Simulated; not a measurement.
# How long does r²SCAN take for Ca3As?

The system is a crystal of composition Ca3As. A run at the r²SCAN level (4 atoms, 12×12×12 k mesh) finished in 3.4 min, on 1 thread of an AMD EPYC (Zen 3). Every run below took under five minutes.

Starting cell: 8 atoms, space group R-3m, edges of 5.748 Å, angles of 73.9°, 21.38 Å³ per atom. Relaxation of cell and atoms, run with an electronic-structure code. Settings: plane waves to 420 eV with PAW; a 3×3×3 k mesh; no spin polarisation. PBE took 2.3 min on 1 thread of an AMD EPYC (Zen 3). Result: relaxed volume 31.61 Å³/atom, no gap.

Another cell: 4 atoms, space group R-3m, edges of 10.328 Å, angles of 23.7°, 39.21 Å³ per atom. Single point with forces and stress, run with an electronic-structure code. Settings: plane waves to 500 eV with PAW; a 12×12×12 k mesh; no spin polarisation. r²SCAN took 3.4 min on 1 thread of an AMD EPYC (Zen 3). Result: no gap, pressure −0.1 GPa, largest force 0.123 eV/Å.

The r²SCAN run was launched with `dft run input.yaml --threads 1 --pin off --max-ram 2560MiB --backend cpu --events-out ev --progress --plain --runs-dir out`.

Times are wall-clock times, each measured once on a shared host, where other jobs can slow it. The times of the program are those of a development build of December 2026. The results hold for the settings shown, and need not be converged.
